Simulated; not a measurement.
# Timings for C2H12B2P2: HF and r²SCAN

C2H12B2P2 (SMILES CB(C)[PH2+][BH2-]P) has 18 atoms, and is taken here as neutral and with spin multiplicity 1. A run at the r²SCAN-D4/def2-SVP level (152 basis functions) finished in 2.1 s, on 4 threads of an Arm Neoverse V1.

Neighbour distances include: B–P 1.89 to 1.98 Å, B–C 1.57 Å, P–H 1.38 to 1.39 Å, C–H 1.09 Å. Single points, run with an electronic-structure code. Each run used 4 threads of an Arm Neoverse V1.
- r²SCAN-D4 (def2-SVP, 152 functions; no search from other starts): 2.1 s; energy −815.38606 hartree
- HF (STO-3G, 50 functions): 0.20 s; energy −804.39685 hartree

No ratio is drawn from the two times, since the runs differ in settings.

The r²SCAN-D4/def2-SVP run was launched with `dft run input.yaml --threads 4 --pin off --max-ram 7830MiB --events-out events.jsonl --progress --plain --runs-dir runs`.

Each time is the wall time of a single run on a shared host, where other jobs can slow it. The times of the program are those of a development build of December 2026. Unless noted, its times include a search for a lower state from other starts. Results belong to these settings; their convergence is not shown here.
